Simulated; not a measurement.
# Au4In at 8 levels of theory: results, times and hardware

Au4In has 5 atoms, and is taken here with a charge of −1 and with spin multiplicity 1. A run at the RPA@PBE/def2-TZVPD level (228 basis functions) needed 17 s, on 4 threads of an Arm Neoverse V1, building on an earlier run. Every run below took under a minute.

Neighbour distances: Au–Au 2.75 Å, Au–In 2.80 to 2.99 Å. Single points, computed with an electronic-structure code. Settings: def2-TZVPD (228 functions); no search from other starts; core potential; started from an earlier run. Each one ran with 4 threads of an Arm Neoverse V1.

| Method | Energy (hartree) | Correlation energy (hartree) | HOMO–LUMO gap (eV) | Wall time | Notes |
| --- | --- | --- | --- | --- | --- |
| BLYP-D4 | −733.28542 | – | 1.65 | 6.0 s |  |
| PBE-D4 | −733.54916 | – | 1.70 | 6.0 s | also forces |
| r²SCAN-D4 | −733.66489 | – | 1.88 | 12 s |  |
| PBE0-D4 | −733.33289 | – | 3.03 | 9.5 s |  |
| ωB97X-V | −733.13425 | – | 6.11 | 24 s |  |
| B2PLYP | −732.36841 | – | – | 17 s | 4 frozen orbitals |
| MP2 | −730.69817 | −2.15329 | – | 9.5 s | 4 frozen orbitals |
| RPA@PBE | −731.10899 | −2.67564 | – | 17 s | 4 frozen orbitals |

No ratio to PBE-D4 is drawn for the higher levels, since the runs differ in settings.

The RPA@PBE run was launched with `dft run in.yaml --threads 4 --pin off --events-out ev --progress --plain --max-ram 4787MiB`.

Each time is the wall time of a single run on a shared host, where other jobs can slow it. The times of the program are those of a development build of December 2026. The results hold for the settings shown, and need not be converged.
